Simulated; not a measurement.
# C2H7OSb at 3 levels of theory: results, times and hardware

C2H7OSb has 11 atoms, and is taken here with a charge of +1 and with spin multiplicity 2. A run at the PBE0-D4/def2-TZVP level (185 basis functions) finished in 4.1 s, on 4 threads of an AMD EPYC 7R43 (Zen 3), building on an earlier run.

Neighbour distances include: Sb–O 2.03 Å, C–O 1.42 Å, C–C 1.52 Å, Sb–H 1.74 to 1.75 Å. Single points, computed with an electronic-structure code. Settings: def2-TZVP (185 functions); unrestricted; no search from other starts; core potential; started from an earlier run. Each run used 4 threads of an AMD EPYC 7R43 (Zen 3).

| Method | Energy (hartree) | Wall time |
| --- | --- | --- |
| PBE-D4 | −395.42822 | 2.6 s |
| r²SCAN-D4 | −395.62178 | 5.0 s |
| PBE0-D4 | −395.43903 | 4.1 s |

No ratio to PBE-D4 is drawn for r²SCAN-D4 or PBE0-D4, because of a start from an earlier run.

The PBE0-D4 run was launched with `dft run in.yaml --threads 4 --pin off --events-out ev --progress --plain --max-ram 3916MiB`.

Each time is the wall time of a single run on a shared host, where other jobs can slow it. The program was a development build of December 2026, and later builds may differ in speed. The results hold for the settings shown, and need not be converged.
